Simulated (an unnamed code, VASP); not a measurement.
# The cost of calculations on LaSn7O15

The system is a supercell of composition LaSn7O15. A run at the HSE06 level (23 atoms, 1×1×1 shifted k mesh) took 22 s in the unnamed code, on 8 threads of an Intel Xeon 6975P-C (Granite Rapids), building on an earlier run.

Cell: 23 atoms, edges of 6.827, 6.827 and 6.476 Å, angles of 90°, 13.12 Å³ per atom. Single points with forces, run with the unnamed code. Settings: a 1×1×1 shifted k mesh; spin-polarised; total moment held. Hardware for each run: 8 threads of an Intel Xeon 6975P-C (Granite Rapids).

| Method | Basis | Gap (eV) | Largest force (eV/Å) | Net moment (μB) | Wall time | Notes |
| --- | --- | --- | --- | --- | --- | --- |
| PBE | PAW (an earlier set), 550 eV | 0.58 | 0.008 | 1.00 | 2.4 s |  |
| r²SCAN | PAW (an earlier set), 500 eV | 0.97 | 0.379 | 1.00 | 3.6 s |  |
| HSE06 | PAW (an earlier set), 420 eV | 1.64 | 0.531 | 1.00 | 22 s | started from an earlier run; also populations, field gradients and analysis of states |

No ratio to PBE is drawn for r²SCAN or HSE06, since the runs differ in settings. At one k point in this cell, the results of HSE06 may be off.

Cell: 23 atoms, edges of 6.827, 6.827 and 6.476 Å, angles of 90°, 13.12 Å³ per atom. Its atoms' positions may differ from those above. Single points with forces, stress and populations, computed with VASP 6.6.1. Settings: a 1×1×1 k mesh; spin-polarised; total moment held.

| Method | Basis | Pressure (GPa) | Largest force (eV/Å) | Net moment (μB) | Notes |
| --- | --- | --- | --- | --- | --- |
| PBE | PAW (La, O, Sn_d), 520 eV | 6.6 | 0.069 | 1.00 |  |
| r²SCANh | PAW (La, O, Sn_d), 580 eV | −2.0 | 0.414 | 1.00 | PRECFOCK = Fast |

The HSE06 run was launched with `dft run input.yaml --threads 8 --pin off --max-ram 18841MiB --backend cpu --events-out ev --progress --plain --runs-dir out`.

Each time is the wall time of a single run on a host shared with other jobs, which makes it rough. The unnamed code was a development build of December 2026, and later builds may differ in speed. With spin, its times can include a search for a lower state. Gaps lie between the cell's highest filled and lowest empty level on the k mesh. The 1×1×1 mesh is coarse, and a denser one would cost more. The results hold for the settings shown, and need not be converged.
